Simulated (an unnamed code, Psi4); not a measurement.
Timings for CH3InS: LDA, CCSD(T) and more

CH3InS (SMILES [CH2]1[S][InH]1) has 6 atoms, and is taken here as neutral and with spin multiplicity 1. A run at the CCSD(T)/def2-TZVPP level (165 basis functions) took 42 s in the unnamed code, on 2 threads of an Arm Neoverse V1.

Neighbour distances include: In–S 2.39 Å, In–C 2.10 Å, C–S 1.86 Å, In–H 1.67 Å. Single points, run with the unnamed code. Settings: core potential. Each one ran with 2 threads of an Arm Neoverse V1.

Method     Basis                       Energy (hartree)  Correlation energy (hartree)  HOMO–LUMO gap (eV)  Dipole (D)  Wall time  Notes
LDA        def2-TZVPP (165 functions)  −626.17161        –                             2.76                –           1.3 s
revPBE-D4  def2-TZVPP (165 functions)  −628.21479        –                             2.88                –           2.1 s
B97M-V     def2-TZVPP (165 functions)  −628.13514        –                             2.99                –           9.5 s
r²SCAN-D4  def2-TZVPP (165 functions)  −628.25254        –                             3.26                3.23        5.5 s      also forces
HSE06-D4   def2-TZVPP (165 functions)  −628.03636        –                             3.72                –           3.2 s
LC-ωPBE    def2-TZVPP (165 functions)  −628.11417        –                             8.72                –           2.7 s
PBE0-D4    def2-TZVPP (165 functions)  −628.04749        –                             4.46                –           2.9 s
PBE-QIDH   def2-TZVPP (165 functions)  −627.74527        –                             –                   –           5.5 s      10 frozen orbitals
MP2        def2-QZVPP (299 functions)  −627.20449        −0.85228                      –                   –           12 s       10 frozen orbitals
RPA@PBE    def2-TZVPP (165 functions)  −627.28282        −0.99131                      –                   –           6.5 s      10 frozen orbitals
CCSD(T)    def2-TZVPP (165 functions)  −627.02150        −0.68373                      –                   –           42 s       10 frozen orbitals

At the same numerical settings on the same kind of machine, PBE-QIDH/def2-TZVPP took about 4.2 times as long as LDA/def2-TZVPP, RPA@PBE/def2-TZVPP about 5.0 times and CCSD(T)/def2-TZVPP about 32 times. No ratio to LDA/def2-TZVPP is drawn for r²SCAN-D4/def2-TZVPP or MP2/def2-QZVPP, since the runs differ in settings.

Another geometry was used too. Neighbour distances include: In–S 2.37 Å, In–C 2.17 Å, C–S 2.00 Å, In–H 1.76 Å. Single points, run with Psi4 1.11. Settings: def2-SVP (73 functions); core potential. Hardware for each run: 1 thread of an AMD EPYC 7R43 (Zen 3).

Method  Energy (hartree)  Correlation energy (hartree)  HOMO–LUMO gap (eV)  Dipole (D)  Notes
HF      −626.13844        –                             9.46                3.66
MP2     −626.49500        −0.35656                      –                   –           10 frozen orbitals
CCSD    −626.52929        −0.39085                      –                   –           10 frozen orbitals

MP2 gives 91 % of the correlation energy of CCSD.

The CCSD(T)/def2-TZVPP run was launched with:
    dft run in.yaml --threads 2 --pin off --events-out ev --progress --plain --max-ram 4352MiB

Times are wall-clock times, each measured once on a shared host, where other jobs can slow it. The unnamed code was a development build of December 2026, and later builds may differ in speed. Unless noted, its times include a search for a lower state from other starts. The results hold for the settings shown, and need not be converged.
